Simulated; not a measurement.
# CH5GeNO2 at 2 levels of theory: results, times and hardware

CH5GeNO2 has 10 atoms, and is taken here with a charge of +1 and with spin multiplicity 2. A run at the HSE06-D3(BJ)-ATM/def2-TZVP level (202 basis functions) took 8.0 s, on 4 threads of an Intel Xeon 6975P-C (Granite Rapids). Every run below took under a minute.

Neighbour distances include: Ge–O 1.77 Å, Ge–N 1.86 Å, C–O 1.21 Å, C–N 1.36 Å. Single point, run with an electronic-structure code. Settings: def2-TZVP (202 functions); unrestricted. HSE06-D3(BJ)-ATM took 8.0 s on 4 threads of an Intel Xeon 6975P-C (Granite Rapids). Result: energy −2322.56375 hartree.

Another geometry was used too. Neighbour distances include: Ge–O 1.86 Å, Ge–N 1.96 Å, C–O 1.27 Å, C–N 1.43 Å. The geometry need not be a minimum. Single point with forces, run with an electronic-structure code. Settings: aug-cc-pVTZ (358 functions); restricted open-shell. PBEsol took 28 s on 4 threads of an Intel Xeon 6975P-C (Granite Rapids). Result: energy −2320.17946 hartree.

The HSE06-D3(BJ)-ATM/def2-TZVP run was launched with `dft run in.yaml --threads 4 --pin off --events-out ev --progress --plain --max-ram 10444MiB`.

Times are wall-clock times, each measured once on a shared host, where other jobs can slow it. The program was a development build of December 2026, and later builds may differ in speed. Unless noted, its times include a search for a lower state from other starts. The results hold for the settings shown, and need not be converged.
